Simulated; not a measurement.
The cost of calculations on InAlP2

The system is a crystal of composition InAlP2. A run at the G₀W₀@PBE level (4 atoms, 4×4×4 k mesh) took 5.8 min, on 2 threads of an Arm Neoverse N1. Every run below took under ten minutes.

Cell: 4 atoms, space group P-4m2, edges of 4.018, 4.018 and 5.690 Å, angles of 90°, 22.96 Å³ per atom. Single points, computed with an electronic-structure code. Settings: no spin polarisation. Each run used 2 threads of an Arm Neoverse N1.

Method    Basis        k mesh  Gap (eV)  Pressure (GPa)  Largest force (eV/Å)  Wall time  Notes
PBE       PAW, 420 eV  6×6×4   1.64      1.5             0.056                 12 s       also forces, stress and bands on a path
r²SCAN    PAW, 500 eV  6×6×4   1.92      0.0             0.000                 15 s       also forces, stress and bands on a path
HSE06     PAW, 420 eV  4×4×4   2.28      −0.1            0.015                 2.1 min    also forces, stress and bands on a path
PBE0      PAW, 420 eV  4×4×4   2.94      −0.3            0.028                 2.2 min    also forces, stress and bands on a path
G₀W₀@PBE  PAW, 420 eV  4×4×4   2.14      –               –                     5.8 min    274 empty bands; screening to 120 eV; contour deformation

No ratio to PBE is drawn for the higher levels, since the runs differ in settings. The 2.14 eV of G₀W₀@PBE is a quasiparticle gap; its starting point has 1.63 eV.

Starting cell: 4 atoms, space group P-4m2, edges of 4.046, 4.046 and 5.729 Å, angles of 90°, 23.44 Å³ per atom. Relaxation of cell and atoms, computed with an electronic-structure code. Settings: plane waves to 500 eV with PAW; a 6×6×4 k mesh; no spin polarisation. r²SCAN took 46 s on 2 threads of an Arm Neoverse N1. Result: relaxed volume 22.96 Å³/atom, gap 1.92 eV.

The G₀W₀@PBE run was launched with:
    dft run input.yaml --threads 2 --pin off --max-ram 2211MiB --backend cpu --events-out ev --progress --plain --runs-dir out

Times are wall-clock times, each measured once on a shared host, where other jobs can slow it. The times of the program are those of a development build of December 2026. Gaps are read on the k mesh, which can miss the band edges. Results belong to these settings; their convergence is not shown here.
